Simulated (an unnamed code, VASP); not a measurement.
# CsPdBr3 at 4 levels of theory: results, times and hardware

The system is a crystal of composition CsPdBr3. A run at the HSE06 level (5 atoms, 2×2×2 k mesh) finished in 32 s in the unnamed code, on 4 threads of an AMD EPYC (Zen 3).

Cell: 5 atoms, space group Pm-3m, edges of 5.282, 5.282 and 5.283 Å, angles of 90°, 29.48 Å³ per atom. Single points with forces and stress, computed with the unnamed code. Settings: no spin polarisation.

| Method | Basis | k mesh | Gap (eV) | Pressure (GPa) | Wall time | Hardware | Notes |
| --- | --- | --- | --- | --- | --- | --- | --- |
| PBE | PAW, 420 eV | 6×6×6 | none | 0.9 | 11 s | 4 threads, Intel Xeon 6975P-C (Granite Rapids) | also bands on a path |
| r²SCAN | PAW, 500 eV | 4×4×4 | none | 0.0 | 15 s | 4 threads, AMD EPYC (Zen 3) |  |
| HSE06 | PAW, 420 eV | 2×2×2 | – | −0.6 | 32 s | 4 threads, AMD EPYC (Zen 3) |  |

No ratio to PBE is drawn for r²SCAN or HSE06, since the runs differ in hardware and settings.

Starting cell: 5 atoms, space group Pm-3m, edges of 5.201 Å, angles of 90°, 28.14 Å³ per atom. Relaxation of cell and atoms, computed with VASP 6.6.1. Settings: plane waves to 550 eV with PAW (Br, Cs_sv, Pd); a 4×4×4 k mesh; no spin polarisation; r²SCAN+rVV10 with 1 MPI rank on an Intel Xeon. Result: relaxed volume 28.91 Å³/atom, no gap.

The HSE06 run was launched with `dft run input.yaml --threads 4 --pin off --max-ram 4608MiB --backend cpu --events-out ev --progress --plain --runs-dir out`.

Times are wall-clock times, each measured once on a host shared with other jobs, which makes it rough. The times of the unnamed code are those of a development build of December 2026. The results hold for the settings shown, and need not be converged.
